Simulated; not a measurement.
# C4H8F2S at 3 levels of theory: results, times and hardware

C4H8F2S (SMILES FC(F)CCCS) has 15 atoms, and is taken here as neutral and with spin multiplicity 1. A run at the CCSD(T)/def2-SVP level (142 basis functions) finished in 27 s, on 4 threads of an Arm Neoverse V2. Every run below took under a minute.

Neighbour distances include: C–S 1.84 Å, C–F 1.36 to 1.37 Å, C–C 1.51 to 1.53 Å, S–H 1.35 Å. Single points, run with an electronic-structure code. Each run used 4 threads of an Arm Neoverse V2.
- MP2 (def2-TZVPP, 340 functions; 11 frozen orbitals): 7.2 s; energy −754.06339 hartree, correlation energy −1.36058 hartree
- CCSD(T) (def2-SVP, 142 functions; 11 frozen orbitals): 27 s; energy −753.30276 hartree, correlation energy −1.15899 hartree

No cost ratio is given, since the runs differ in settings.

Another geometry was used too. Neighbour distances include: C–S 1.83 Å, C–F 1.36 Å, C–C 1.52 to 1.53 Å, S–H 1.33 Å. Single point, computed with an electronic-structure code. Settings: def2-SVP (142 functions); no search from other starts. r²SCAN-D4 took 1.8 s on 4 threads of an Arm Neoverse V2. Result: energy −754.52229 hartree.

The CCSD(T)/def2-SVP run was launched with `dft run input.yaml --threads 4 --pin off --max-ram 7830MiB --events-out events.jsonl --progress --plain --runs-dir runs`.

Each time is the wall time of a single run on a shared host, where other jobs can slow it. The times of the program are those of a development build of December 2026. Unless noted, its times include a search for a lower state from other starts. The results hold for the settings shown, and need not be converged.
